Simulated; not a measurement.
# Timings for CH5BrGeO: wPBEh and RPA@HF

CH5BrGeO has 9 atoms, and is taken here with a charge of +1 and with spin multiplicity 2. A run at the RPA@HF/6-31G* level (102 basis functions) needed 9.0 s, on 4 threads of an AMD EPYC 7B13 (Zen 3). Every run below took under a minute.

Neighbour distances include: Ge–Br 2.29 Å, Ge–O 1.77 Å, C–O 1.41 Å, Ge–H 1.54 Å. Single point, run with an electronic-structure code. Settings: def2-SVP (117 functions); restricted open-shell. wPBEh took 15 s on 4 threads of an AMD EPYC 7B13 (Zen 3). Result: energy −4765.80079 hartree.

Another geometry was used too. Neighbour distances include: Ge–Br 2.43 Å, Ge–O 1.90 Å, C–O 1.34 Å, Ge–H 1.49 to 1.55 Å. The geometry need not be a minimum. Single point, computed with an electronic-structure code. Settings: 6-31G* (102 functions); unrestricted. RPA@HF (no frozen orbitals) took 9.0 s on 4 threads of an AMD EPYC 7B13 (Zen 3). Result: energy −4763.49310 hartree, correlation energy −0.98798 hartree.

The RPA@HF/6-31G* run was launched with `dft run in.yaml --threads 4 --pin off --events-out ev --progress --plain --max-ram 10444MiB`.

Each time is the wall time of a single run on a host shared with other jobs, which makes it rough. The program was a development build of December 2026, and later builds may differ in speed. Unless noted, its times include a search for a lower state from other starts. The results hold for the settings shown, and need not be converged.
